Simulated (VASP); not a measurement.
# Ti2As4Te at 2 levels of theory: results, times and hardware

The system is a crystal of composition Ti2As4Te. A run at the r²SCAN level (14 atoms, 6×6×6 k mesh) needed 21 min in VASP, with 1 MPI rank on an Intel Xeon (Emerald Rapids).

Cell: 14 atoms, space group Fd-3m, edges of 7.836 Å, angles of 60°, 24.30 Å³ per atom. Single points with forces and stress, run with VASP 6.6.1. Settings: a 6×6×6 k mesh; no spin polarisation.
- PBE (plane waves to 520 eV with PAW (As, Te, Ti_sv)): 6.5 min with 1 MPI rank on an AMD EPYC 9R45 (Zen 5); no gap, pressure 0.1 GPa, largest force 0.004 eV/Å
- r²SCAN (plane waves to 550 eV with PAW (As, Te, Ti_sv)): 21 min with 1 MPI rank on an Intel Xeon (Emerald Rapids); no gap, pressure −1.1 GPa, largest force 0.055 eV/Å

No cost ratio is given, since the runs differ in hardware and settings. The time of r²SCAN includes a first step with PBE, which took 6.8 min.

Each step of the r²SCAN run was launched with `mpirun -np 1 vasp_std > vasp.out`.

Each time is the wall time of a single run on a host shared with other jobs, which makes it rough. The results hold for the settings shown, and need not be converged.
